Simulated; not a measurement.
# Timings for Ba3CoN3: PBE and r²SCAN

The system is a crystal of composition Ba3CoN3. A run at the r²SCAN level (14 atoms, 5×5×6 k mesh) needed 12 min, on 1 thread of an Intel Xeon at 2.5 GHz (Skylake/Cascade Lake).

Cell: 14 atoms, space group P6_3/m, edges of 8.109, 8.109 and 5.633 Å, angles of 90°, 90° and 120°, 22.91 Å³ per atom. Single points with forces, stress, populations and field gradients, computed with an electronic-structure code. Settings: a 5×5×6 k mesh; spin-polarised. Each one ran with 1 thread of an Intel Xeon at 2.5 GHz (Skylake/Cascade Lake).

| Method | Basis | Gap (eV) | Pressure (GPa) | Largest force (eV/Å) | Net moment (μB) | Wall time |
| --- | --- | --- | --- | --- | --- | --- |
| PBE | PAW, 420 eV | none | −1.2 | 0.254 | 2.91 | 5.2 min |
| r²SCAN | PAW, 500 eV | none | −0.9 | 0.372 | 5.88 | 12 min |

No cost ratio is given, since the runs differ in settings.

The r²SCAN run was launched with `dft run input.yaml --threads 1 --pin off --max-ram 3072MiB --backend cpu --events-out ev --progress --plain --runs-dir out`.

Times are wall-clock times, each measured once on a shared host, where other jobs can slow it. The times of the program are those of a development build of December 2026. With spin, its times can include a search for a lower state. Results belong to these settings; their convergence is not shown here.
